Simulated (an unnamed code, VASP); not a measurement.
# Si3N4: results and run times by method

The system is a periodic cell of composition Si3N4. A run at the HSE06 level (28 atoms, 1×1×1 shifted k mesh) finished in 8.3 s in the unnamed code, on 8 threads of an Arm Neoverse V2.

Cell: 28 atoms, space group P6_3/m, edges of 7.663, 7.663 and 5.852 Å, angles of 90°, 90° and 120°, 10.63 Å³ per atom. Single points with forces and stress, computed with the unnamed code. Settings: no spin polarisation.

| Method | Basis | k mesh | Gap (eV) | Pressure (GPa) | Largest force (eV/Å) | Wall time | Hardware |
| --- | --- | --- | --- | --- | --- | --- | --- |
| LDA | PAW (an earlier set), 420 eV | 1×1×1 shifted | 5.18 | −8.4 | 0.157 | 0.66 s | 8 threads, Arm Neoverse V2 |
| PBEsol | PAW (an earlier set), 420 eV | 1×1×1 shifted | 5.21 | −3.5 | 0.181 | 0.72 s | 8 threads, Arm Neoverse V2 |
| r²SCAN | PAW (an earlier set), 500 eV | 1×1×1 shifted | 5.98 | −5.5 | 0.152 | 1.4 s | 8 threads, Arm Neoverse V2 |
| HSE06 | PAW (an earlier set), 420 eV | 1×1×1 shifted | 6.86 | −6.2 | 0.145 | 8.3 s | 8 threads, Arm Neoverse V2 |
| HSE06 | PAW (an earlier set), 420 eV | 1×1×1 shifted | 6.86 | −6.2 | 0.145 | 4.9 s | 1 × NVIDIA H100 + 2 threads, AMD EPYC 7R13 (Zen 3) |
| PBE0 | PAW (an earlier set), 420 eV | 1×1×1 | 6.78 | −6.0 | 0.513 | 4.7 s | 8 threads, Arm Neoverse V2 |

No ratio to LDA is drawn for the higher levels, because of different hardware or settings or a very short run. From LDA to HSE06 (CPU) the gap goes from 5.18 to 6.86 eV.

The cell is the same as above. Single points with forces and stress, computed with VASP 6.6.1. Settings: no spin polarisation.

| Method | Basis | k mesh | Pressure (GPa) | Largest force (eV/Å) | Hardware | Notes |
| --- | --- | --- | --- | --- | --- | --- |
| PBE | PAW (N, Si), 520 eV | 1×1×1 shifted | −0.1 | 0.032 | 1 MPI rank, Intel Xeon Platinum 8488C (Sapphire Rapids) |  |
| r²SCAN | PAW (N, Si), 770 eV | 1×1×1 shifted | −5.5 | 0.151 | 1 MPI rank, Intel Xeon | symmetry off |
| r²SCANh | PAW (N, Si), 580 eV | 1×1×1 | −7.2 | 0.524 | 1 MPI rank, Intel Xeon (Emerald Rapids) | PRECFOCK = Fast |
| r²SCANh | PAW (N, Si), 580 eV | 1×1×1 | −7.2 | 0.524 | 1 × NVIDIA H100 + 1 MPI rank, AMD EPYC 7R13 (Zen 3) | PRECFOCK = Fast |

The HSE06 (CPU) run was launched with `dft run input.yaml --threads 8 --pin off --max-ram 19783MiB --backend cpu --events-out ev --progress --plain --runs-dir out`.

Times are wall-clock times, each measured once on a shared host, where other jobs can slow it. Other jobs may have used the GPU too. The unnamed code was a development build of December 2026, and later builds may differ in speed. Gaps are read on the k mesh, which can miss the band edges. The 1×1×1 mesh is coarse, and a denser one would cost more. The results hold for the settings shown, and need not be converged.
